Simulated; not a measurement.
# C2H2F2Te at 2 levels of theory: results, times and hardware

C2H2F2Te (SMILES C#C[TeH](F)F) has 7 atoms, and is taken here as neutral and with spin multiplicity 1. A run at the r²SCAN-D4/def2-SVP level (92 basis functions) took 6.6 s, on 1 thread of an AMD EPYC (Zen 3). Every run below took under ten seconds.

Neighbour distances include: Te–F 2.06 Å, C–Te 2.04 Å, C–C 1.20 Å, Te–H 1.62 Å. Single points, run with an electronic-structure code. Each one ran with 1 thread of an AMD EPYC (Zen 3).
- r²SCAN-D4 (def2-SVP, 92 functions; no search from other starts; core potential): 6.6 s; energy −544.74667 hartree
- HF (STO-3G, 49 functions): 2.3 s; energy −6818.85144 hartree

No ratio is drawn from the two times, since the runs differ in settings. A busy host probably lengthened the run of HF/STO-3G.

The r²SCAN-D4/def2-SVP run was launched with `dft run input.yaml --threads 1 --pin off --max-ram 2610MiB --events-out events.jsonl --progress --plain --runs-dir runs`.

Times are wall-clock times, each measured once on a shared host, where other jobs can slow it. The program was a development build of December 2026, and later builds may differ in speed. Unless noted, its times include a search for a lower state from other starts. Results belong to these settings; their convergence is not shown here.
